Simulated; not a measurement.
# The cost of calculations on C2H6ClSi

C2H6ClSi (SMILES C[SiH]CCl) has 10 atoms, and is taken here as neutral and with spin multiplicity 2. A run at the r²SCAN-D4/def2-SVP level (94 basis functions) finished in 4.5 s, on 2 threads of an Intel Xeon at 2.5 GHz (Skylake/Cascade Lake). Every run below took under ten seconds.

Neighbour distances: C–Cl 1.81 Å, Si–C 1.90 Å, Si–H 1.46 Å, C–H 1.09 Å. Single points, computed with an electronic-structure code. Settings: unrestricted. Hardware for each run: 2 threads of an Intel Xeon at 2.5 GHz (Skylake/Cascade Lake).
- r²SCAN-D4 (def2-SVP, 94 functions; no search from other starts): 4.5 s; energy −829.07435 hartree
- HF (STO-3G, 34 functions): 0.57 s; energy −818.46462 hartree

No ratio is drawn from the two times, since the runs differ in settings.

The r²SCAN-D4/def2-SVP run was launched with `dft run input.yaml --threads 2 --pin off --max-ram 4350MiB --events-out events.jsonl --progress --plain --runs-dir runs`.

Each time is the wall time of a single run on a host shared with other jobs, which makes it rough. The program was a development build of December 2026, and later builds may differ in speed. Unless noted, its times include a search for a lower state from other starts. The results hold for the settings shown, and need not be converged.
